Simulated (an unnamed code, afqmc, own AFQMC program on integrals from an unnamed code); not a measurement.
What PBE and CCSDT(Q) cost for ZrNH3

ZrNH3 has 5 atoms, and is taken here as neutral and with spin multiplicity 1. A run at the CCSDT(Q)/def2-SVP level (60 basis functions) finished in 34 s in the unnamed code, on one NVIDIA H100 GPU and 1 thread of an AMD EPYC 7R13 (Zen 3).

Neighbour distances: Zr–N 2.24 Å, N–H 1.02 Å. Single points, run with the unnamed code. Settings: core potential.

Method          Basis                       Energy (hartree)  Correlation energy (hartree)  Wall time  Hardware                                            Notes
PBE             def2-TZVPP (129 functions)  −103.44138        –                             25 s       1 × NVIDIA H100 + 2 threads, AMD EPYC 7R13 (Zen 3)  unrestricted
B97M-V          def2-TZVPP (129 functions)  −103.49941        –                             23 s       1 × NVIDIA H100 + 2 threads, AMD EPYC 7R13 (Zen 3)  unrestricted
r²SCAN          def2-TZVPP (129 functions)  −103.49052        –                             51 s       1 × NVIDIA H100 + 2 threads, AMD EPYC 7R13 (Zen 3)  unrestricted
HF              def2-TZVPP (129 functions)  −102.66157        –                             64 s       1 thread, AMD EPYC 7R13 (Zen 3)                     unrestricted
B3LYP           def2-TZVPP (129 functions)  −103.52734        –                             52 s       1 × NVIDIA H100 + 2 threads, AMD EPYC 7R13 (Zen 3)  unrestricted
PBE0            def2-TZVPP (129 functions)  −103.42347        –                             28 s       1 × NVIDIA H100 + 2 threads, AMD EPYC 7R13 (Zen 3)  unrestricted
ωB97M-V         def2-TZVPP (129 functions)  −103.38725        –                             37 s       1 × NVIDIA H100 + 2 threads, AMD EPYC 7R13 (Zen 3)  unrestricted
B2PLYP          def2-TZVPP (129 functions)  −103.29928        –                             43 s       1 × NVIDIA H100 + 2 threads, AMD EPYC 7R13 (Zen 3)  5 frozen orbitals; unrestricted
MP2             def2-mTZVP (61 functions)   −102.98172        −0.37595                      1.1 s      1 thread, Arm Neoverse V2                           1 frozen orbital; no search from other starts; also forces
RPA@PBE         def2-TZVPP (129 functions)  −103.16925        −0.53755                      22 s       1 × NVIDIA H100 + 2 threads, AMD EPYC 7R13 (Zen 3)  5 frozen orbitals; unrestricted
SC-NEVPT2(8,8)  def2-SVP (60 functions)     −102.78066        –                             17 s       1 thread, Arm Neoverse V2                           frozen core
CCSD(T)         def2-TZVPP (129 functions)  −102.97472        −0.35332                      38 s       1 × NVIDIA H100 + 1 thread, AMD EPYC 7R13 (Zen 3)   5 frozen orbitals

No ratio to PBE/def2-TZVPP is drawn for the higher levels, because of different hardware or settings or searches for a lower state. ⟨S²⟩ of the unrestricted determinant reaches 1.48, against 0.00 for a pure spin state. The T1 diagnostic reaches 0.058, so coupled cluster is less dependable here than usual.

The geometry is the same as above. Single points, computed with afqmc (an in-house AFQMC program). Settings: 12 correlated electrons; integrals made beforehand.

Method    Basis                     Energy (hartree)  Hardware                                           Notes
AFQMC/HF  def2-SVP (60 functions)   −102.83074        1 thread, Arm Neoverse V2                          phaseless, with the HF trial state; statistical error 2.27 millihartree
AFQMC/HF  def2-TZVP (89 functions)  −102.95244        1 × NVIDIA H100 + 1 thread, AMD EPYC 7R13 (Zen 3)  phaseless, with the HF trial state; statistical error 1.05 millihartree

Another geometry was used too. Neighbour distances: Zr–N 1.82 Å, Zr–H 2.28 to 2.42 Å, N–H 1.02 Å. The geometry need not be a minimum. Single points, computed with the unnamed code. Settings: def2-SVP (60 functions); core potential.

Method    Energy (hartree)  Correlation energy (hartree)  Wall time  Hardware                                           Notes
PBE       −103.30143        –                             25 s       1 thread, AMD EPYC 7R13 (Zen 3)                    unrestricted
CCSDT(Q)  −102.76320        −0.30167                      34 s       1 × NVIDIA H100 + 1 thread, AMD EPYC 7R13 (Zen 3)  5 frozen orbitals

No cost ratio is given, since the runs differ in hardware and settings. ⟨S²⟩ of the unrestricted determinant reaches 1.05, against 0.00 for a pure spin state. The T1 diagnostic reaches 0.076, so coupled cluster is less dependable here than usual.

The CCSDT(Q)/def2-SVP run was launched with:
    dft run in.yaml --threads 1 --pin off --events-out ev --progress --plain --max-ram 24576MiB --backend cuda --devices 0, --max-vram 18GiB

Each time is the wall time of a single run on a shared host, where other jobs can slow it. Other jobs may have used the GPU too. The times of the unnamed code are those of a development build of December 2026. Unless noted, its times include a search for a lower state from other starts. The results hold for the settings shown, and need not be converged.
